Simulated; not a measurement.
# Cs4InSbCl12 at 4 levels of theory: results, times and hardware

The system is a crystal of composition Cs4InSbCl12. A run at the HSE06 level (18 atoms, 2×2×2 k mesh) took 1.7 min, on one NVIDIA H100 GPU and 4 threads of an AMD EPYC 7R13 (Zen 3).

Cell: 18 atoms, space group P4/mmm, edges of 7.441, 7.441 and 10.467 Å, angles of 90°, 32.19 Å³ per atom. Single points with forces, stress and bands on a path, run with an electronic-structure code. Settings: no spin polarisation. Each run used one NVIDIA H100 GPU and 4 threads of an AMD EPYC 7R13 (Zen 3).
- PBE (plane waves to 420 eV with PAW; 4×4×4 mesh): 19 s; gap 1.02 eV, pressure 1.3 GPa, largest force 0.250 eV/Å
- r²SCAN (plane waves to 500 eV with PAW; 4×4×4 mesh): 17 s; gap 1.36 eV, pressure 0.0 GPa, largest force 0.001 eV/Å
- HSE06 (plane waves to 420 eV with PAW; 2×2×2 mesh; also fields on a grid): 1.7 min; gap 2.21 eV, pressure 0.2 GPa, largest force 0.218 eV/Å
- PBE0 (plane waves to 420 eV with PAW; 2×2×2 mesh): 91 s; gap 2.96 eV, pressure 0.1 GPa, largest force 0.235 eV/Å

No ratio to PBE is drawn for r²SCAN, HSE06 or PBE0, since the runs differ in settings.

Starting cell: 18 atoms, space group P4/mmm, edges of 7.609, 7.609 and 10.992 Å, angles of 90°, 35.35 Å³ per atom. Relaxation of cell and atoms, run with an electronic-structure code. Settings: plane waves to 500 eV with PAW; a 4×4×2 k mesh; no spin polarisation. r²SCAN took 54 s on one NVIDIA H100 GPU and 4 threads of an AMD EPYC 7R13 (Zen 3). Result: relaxed volume 32.19 Å³/atom, gap 1.36 eV.

Each time is the wall time of a single run on a host shared with other jobs, which makes it rough. Other jobs may have used the GPU too. The times of the program are those of a development build of December 2026. Gaps are read on the k mesh, which can miss the band edges. The results hold for the settings shown, and need not be converged.
